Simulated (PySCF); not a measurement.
# C3H9FGa at 3 levels of theory: results, times and hardware

C3H9FGa (SMILES CC[CH2][GaH2-][F]) has 14 atoms, and is taken here with a charge of −1 and with spin multiplicity 1. A run at the HSE06/cc-pVDZ level (128 basis functions) needed 7.5 s in PySCF, on 1 thread of an Arm Neoverse V1. Every run below took under a minute.

Neighbour distances include: Ga–F 1.87 Å, Ga–C 2.04 Å, C–C 1.52 to 1.53 Å, Ga–H 1.62 Å. Single points, run with PySCF 2.14.0 (with in-house routines). Settings: density fitting. Each run used 1 thread of an Arm Neoverse V1.

| Method | Basis | Energy (hartree) | HOMO–LUMO gap (eV) | Wall time | Notes |
| --- | --- | --- | --- | --- | --- |
| BP86-D3(BJ) | ma-def2-TZVP (246 functions) | −2144.96421 | 4.98 | 11 s | continuum solvent, dichloromethane |
| HSE06 | cc-pVDZ (128 functions) | −2144.07550 | 6.90 | 7.5 s | continuum solvent, tetrahydrofuran |
| ωB97X-D3(BJ) | def2-TZVPD (286 functions) | −2144.74727 | 10.46 | 20 s | continuum solvent, benzonitrile |

No ratio to BP86-D3(BJ)/ma-def2-TZVP is drawn for HSE06/cc-pVDZ or ωB97X-D3(BJ)/def2-TZVPD, since the runs differ in settings.

Times are wall-clock times, each measured once on a host shared with other jobs, which makes it rough. Results belong to these settings; their convergence is not shown here.
